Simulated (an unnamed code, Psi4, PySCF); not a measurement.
C2HS: results and run times by method

C2HS (SMILES [CH]=C=S) has 4 atoms, and is taken here as neutral and with spin multiplicity 2.

Neighbour distances: C–S 1.63 Å, C–C 1.22 Å, C–H 1.05 Å. Single points, computed with the unnamed code. Settings: STO-3G (20 functions); unrestricted. Each one ran with 1 thread of an Arm Neoverse V1.

Method    Energy (hartree)  Correlation energy (hartree)  Wall time  Notes
PBE       −469.24894        –                             14 s
SVWN5     −467.41174        –                             6.3 s
r²SCAN    −469.47660        –                             41 s
HF        −468.46063        –                             1.1 s
B3LYP     −469.52505        –                             13 s
HSE06     −469.30150        –                             26 s
PBE0      −469.31295        –                             8.4 s
B2PLYP    −469.25492        –                             29 s       7 frozen orbitals
MP2       −468.58725        −0.12662                      1.6 s      7 frozen orbitals
RPA@PBE   −468.69405        −0.26230                      30 s       7 frozen orbitals
CCSD(T)   −468.63133        −0.17069                      1.8 s      7 frozen orbitals
CCSDT     −468.63162        −0.17098                      2.7 s      7 frozen orbitals
CCSDT(Q)  −468.63290        −0.17227                      3.3 s      7 frozen orbitals
CCSDTQ    −468.63329        −0.17265                      68 s       7 frozen orbitals
full CI   −468.63335        –                             44 s       7 frozen orbitals

No ratio to PBE is drawn for the higher levels, because of different settings or searches for a lower state. ⟨S²⟩ of the unrestricted determinant reaches 1.03, against 0.75 for a pure spin state. CCSDTQ lies 1.96 millihartree below CCSD(T). The T1 diagnostic reaches 0.046, so coupled cluster is less dependable here than usual.

The geometry is the same as above. Single points, computed with PySCF 2.14.0. Settings: STO-3G (20 functions); unrestricted. Hardware for each run: 1 thread of an Arm Neoverse V1.

Method   Energy (hartree)  Correlation energy (hartree)  Dipole (D)  Notes
PBE      −469.24894        –                             0.16
r²SCAN   −469.47659        –                             0.19
B3LYP    −469.52505        –                             0.17
B2PLYP   −469.25492        –                             –           7 frozen orbitals
MP2      −468.58726        −0.12663                      –           7 frozen orbitals
CISD     −468.61220        −0.15157                      –           7 frozen orbitals
CCSD(T)  −468.63133        −0.17070                      –           7 frozen orbitals
CCSDT    −468.63162        −0.17099                      –           7 frozen orbitals

⟨S²⟩ of the unrestricted determinant reaches 1.03, against 0.75 for a pure spin state. CCSDT lies 0.29 millihartree below CCSD(T). The T1 diagnostic reaches 0.045, so coupled cluster is less dependable here than usual.

The geometry is the same as above. Single points, computed with Psi4 1.11. Settings: unrestricted.

Method   Basis                        Energy (hartree)  Correlation energy (hartree)  Dipole (D)  Hardware                                               Notes
PBE      cc-pVTZ (108 functions)      −474.67635        –                             1.30        1 thread, Intel Xeon 6975P-C (Granite Rapids)
r²SCAN   cc-pVTZ (108 functions)      −474.87237        –                             1.33        1 thread, Intel Xeon 6975P-C (Granite Rapids)          also forces
BHLYP    cc-pVTZ-F12 (186 functions)  −474.90742        –                             1.33        1 thread, Intel Xeon Platinum 8488C (Sapphire Rapids)  density fitting
MP2      6-311+G* (77 functions)      −474.13669        −0.35282                      –           1 thread, Intel Xeon Platinum 8488C (Sapphire Rapids)  7 frozen orbitals; density fitting for correlation
CCSD(T)  pcSseg-1 (63 functions)      −474.12758        −0.40513                      –           1 thread, Intel Xeon 6975P-C (Granite Rapids)          7 frozen orbitals; density fitting

No ratio to PBE/cc-pVTZ is drawn for the higher levels, since the runs differ in hardware or settings. ⟨S²⟩ of the unrestricted determinant reaches 0.91, against 0.75 for a pure spin state. The T1 diagnostic reaches 0.046, so coupled cluster is less dependable here than usual.

The MP2/6-311+G* run was launched with:
    psi4 --qcschema c2hs.json -n 1 --memory 1600MB

Each time is the wall time of a single run on a shared host, where other jobs can slow it. The times of the unnamed code are those of a development build of December 2026. Unless noted, its times include a search for a lower state from other starts. Results belong to these settings; their convergence is not shown here.
